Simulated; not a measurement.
# How long does r²SCAN take for InNOF2?

InNOF2 has 5 atoms, and is taken here as neutral and with spin multiplicity 1. A run at the r²SCAN-D4/def2-SVP level (82 basis functions) finished in 6.1 s, on 1 thread of an Intel Xeon at 2.5 GHz (Skylake/Cascade Lake).

Neighbour distances: In–F 2.41 Å, N–O 1.13 Å. No bond of normal length joins InF2 and NO, which come within 1.81 Å. Single points, computed with an electronic-structure code. Each one ran with 1 thread of an Intel Xeon at 2.5 GHz (Skylake/Cascade Lake).

| Method | Basis | Energy (hartree) | HOMO–LUMO gap (eV) | Wall time | Notes |
| --- | --- | --- | --- | --- | --- |
| r²SCAN-D4 | def2-SVP (82 functions) | −519.41074 | 3.84 | 6.1 s | no search from other starts; core potential |
| HF | STO-3G (47 functions) | −6006.29634 | – | 3.3 s |  |

No ratio is drawn from the two times, since the runs differ in settings. A busy host probably lengthened the run of HF/STO-3G.

The r²SCAN-D4/def2-SVP run was launched with `dft run input.yaml --threads 1 --pin off --max-ram 2610MiB --events-out events.jsonl --progress --plain --runs-dir runs`.

Times are wall-clock times, each measured once on a host shared with other jobs, which makes it rough. The times of the program are those of a development build of December 2026. Unless noted, its times include a search for a lower state from other starts. The results hold for the settings shown, and need not be converged.
